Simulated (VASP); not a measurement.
# The cost of calculations on TiTaSi4

The system is a crystal of composition TiTaSi4. A run at the r²SCAN level (6 atoms, 10×10×10 k mesh) took 45 min in VASP, with 1 MPI rank on an Intel Xeon Platinum 8259CL (Cascade Lake).

Cell: 6 atoms, space group F222, edges of 5.998, 4.943 and 4.809 Å, angles of 75.9°, 53.1° and 51°, 14.42 Å³ per atom. Single points with forces and stress, run with VASP 6.6.1. Settings: plane waves to 520 eV with PAW (Si, Ta_pv, Ti_sv); a 10×10×10 k mesh; no spin polarisation.

| Method | Gap (eV) | Pressure (GPa) | Largest force (eV/Å) | Wall time | Hardware | Notes |
| --- | --- | --- | --- | --- | --- | --- |
| PBE | none | 0.0 | 0.003 | 5.8 min | 1 MPI rank, Intel Xeon Platinum 8488C (Sapphire Rapids) | also fields on a grid |
| r²SCAN | none | −2.5 | 0.072 | 45 min | 1 MPI rank, Intel Xeon Platinum 8259CL (Cascade Lake) |  |

No ratio is drawn from the two times, since the runs differ in hardware and settings. The time of r²SCAN includes a first step with PBE, which took 11 min.

Each step of the r²SCAN run was launched with `mpirun -np 1 vasp_std > vasp.out`.

Times are wall-clock times, each measured once on a shared host, where other jobs can slow it. Results belong to these settings; their convergence is not shown here.
